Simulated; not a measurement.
# Nb2O3 at 9 levels of theory: results, times and hardware

Nb2O3 has 5 atoms, and is taken here as neutral and with spin multiplicity 1. A run at the CCSD(T)/def2-TZVPP level (205 basis functions) took 4.7 min, on 4 threads of an Arm Neoverse V1, building on an earlier run.

Neighbour distances: Nb–Nb 2.46 Å, Nb–O 1.72 to 2.06 Å. Single points, computed with an electronic-structure code. Settings: no search from other starts. Each one ran with 4 threads of an Arm Neoverse V1.

| Method | Basis | Energy (hartree) | Correlation energy (hartree) | HOMO–LUMO gap (eV) | Dipole (D) | Wall time | Notes |
| --- | --- | --- | --- | --- | --- | --- | --- |
| PBE-D4 | def2-TZVP (173 functions) | −339.69983 | – | 0.51 | 3.15 | 2.3 s | core potential; started from an earlier run; also forces |
| r²SCAN-D4 | def2-TZVP (173 functions) | −339.80762 | – | 0.70 | – | 4.1 s | core potential; started from an earlier run |
| HF | STO-3G (69 functions) | −7653.68710 | – | 8.05 | – | 0.70 s |  |
| HSE06-D4 | def2-TZVP (173 functions) | −339.56417 | – | 1.22 | – | 2.6 s | core potential; started from an earlier run |
| PBE0-D4 | def2-TZVP (173 functions) | −339.57381 | – | 1.95 | – | 3.5 s | core potential; started from an earlier run |
| ωB97X-V | def2-TZVP (173 functions) | −339.65379 | – | 5.65 | – | 26 s | core potential; started from an earlier run |
| B2PLYP | def2-TZVP (173 functions) | −339.51615 | – | – | – | 6.0 s | 3 frozen orbitals; core potential; started from an earlier run |
| MP2 | def2-TZVP (173 functions) | −338.97292 | −1.51048 | – | – | 3.4 s | 3 frozen orbitals; core potential; started from an earlier run |
| CCSD(T) | def2-TZVPP (205 functions) | −339.15492 | −1.68024 | – | – | 4.7 min | 3 frozen orbitals; core potential; started from an earlier run |

No ratio to PBE-D4/def2-TZVP is drawn for the higher levels, since the runs differ in settings. The T1 diagnostic reaches 0.070, so coupled cluster is less dependable here than usual.

The CCSD(T)/def2-TZVPP run was launched with `dft run in.yaml --threads 4 --pin off --events-out ev --progress --plain --max-ram 4787MiB`.

Times are wall-clock times, each measured once on a shared host, where other jobs can slow it. The times of the program are those of a development build of December 2026. Results belong to these settings; their convergence is not shown here.
